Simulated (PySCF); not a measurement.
# What B97-2 and PBE0 cost for C5H7PSe

C5H7PSe (SMILES [Se]=[PH]1C=CCC=C1) has 14 atoms, and is taken here as neutral and with spin multiplicity 1. An NMR calculation at the PBE0/pcSseg-1 level (185 basis functions) took 29 s in PySCF, on 1 thread of an Arm Neoverse V1.

Neighbour distances include: P–Se 2.09 Å, C–P 1.80 Å, C–C 1.34 to 1.49 Å, P–H 1.43 Å. NMR calculations, run with PySCF 2.14.0 (with in-house routines). Settings: pcSseg-1 (185 functions); density fitting. Each one ran with 1 thread of an Arm Neoverse V1.

| Method | Mean C shielding (ppm) | Mean H shielding (ppm) | HOMO–LUMO gap (eV) | Wall time | Notes |
| --- | --- | --- | --- | --- | --- |
| B97-2 | 70.3 | 25.85 | 4.76 | 29 s |  |
| PBE0 | 67.3 | 25.44 | 5.76 | 29 s | continuum solvent, methanol |

No cost ratio is given, since the runs differ in settings.

Each time is the wall time of a single run on a host shared with other jobs, which makes it rough. Results belong to these settings; their convergence is not shown here.
